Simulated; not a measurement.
# CH2AlGaSi at 2 levels of theory: results, times and hardware

CH2AlGaSi has 6 atoms, and is taken here as neutral and with spin multiplicity 1. A run at the CCSD(T)/def2-TZVP level (165 basis functions) needed 35 s, on 2 threads of an Arm Neoverse V1.

Neighbour distances include: Ga–Si 2.87 Å, Ga–Al 2.53 Å, Ga–C 1.95 Å, Al–Si 2.51 Å. Single points, run with an electronic-structure code. Each one ran with 2 threads of an Arm Neoverse V1.

| Method | Basis | Energy (hartree) | Correlation energy (hartree) | HOMO–LUMO gap (eV) | Dipole (D) | Wall time | Notes |
| --- | --- | --- | --- | --- | --- | --- | --- |
| PBE0 | def2-TZVPD (195 functions) | −2495.51314 | – | 3.31 | 1.38 | 8.1 s | also forces |
| CCSD(T) | def2-TZVP (165 functions) | −2493.68209 | −0.61665 | – | – | 35 s | 20 frozen orbitals |

No ratio is drawn from the two times, since the runs differ in settings.

The CCSD(T)/def2-TZVP run was launched with `dft run input.yaml --threads 2 --pin off --max-ram 4350MiB --events-out events.jsonl --progress --plain --runs-dir runs`.

Each time is the wall time of a single run on a host shared with other jobs, which makes it rough. The times of the program are those of a development build of December 2026. Unless noted, its times include a search for a lower state from other starts. The results hold for the settings shown, and need not be converged.
